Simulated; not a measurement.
What PBE and RPA@PBE cost for P2Se3

P2Se3 has 5 atoms, and is taken here with a charge of −1 and with spin multiplicity 2. A run at the RPA@PBE/def2-TZVPD level (257 basis functions) took 16 s, on 4 threads of an Arm Neoverse V2, building on an earlier run. Every run below took under a minute.

Neighbour distances: P–Se 2.18 to 2.37 Å, P–P 2.38 Å. Single points, run with an electronic-structure code. Settings: def2-TZVPD (257 functions); unrestricted; no search from other starts; started from an earlier run. Each run used 4 threads of an Arm Neoverse V2.

Method     Energy (hartree)  Correlation energy (hartree)  Wall time  Notes
PBE-D4     −7886.19813       –                             9.0 s      also forces
r²SCAN-D4  −7887.48291       –                             22 s
BHLYP-D4   −7887.50881       –                             23 s
LC-ωPBE    −7886.30747       –                             32 s
PBE0-D4    −7886.45983       –                             21 s
MP2        −7882.24110       −1.09722                      31 s       37 frozen orbitals
RPA@PBE    −7882.73505       −1.68771                      16 s       37 frozen orbitals

No ratio to PBE-D4 is drawn for the higher levels, since the runs differ in settings.

The RPA@PBE run was launched with:
    dft run in.yaml --threads 4 --pin off --events-out ev --progress --plain --max-ram 4787MiB

Each time is the wall time of a single run on a host shared with other jobs, which makes it rough. The times of the program are those of a development build of December 2026. The results hold for the settings shown, and need not be converged.
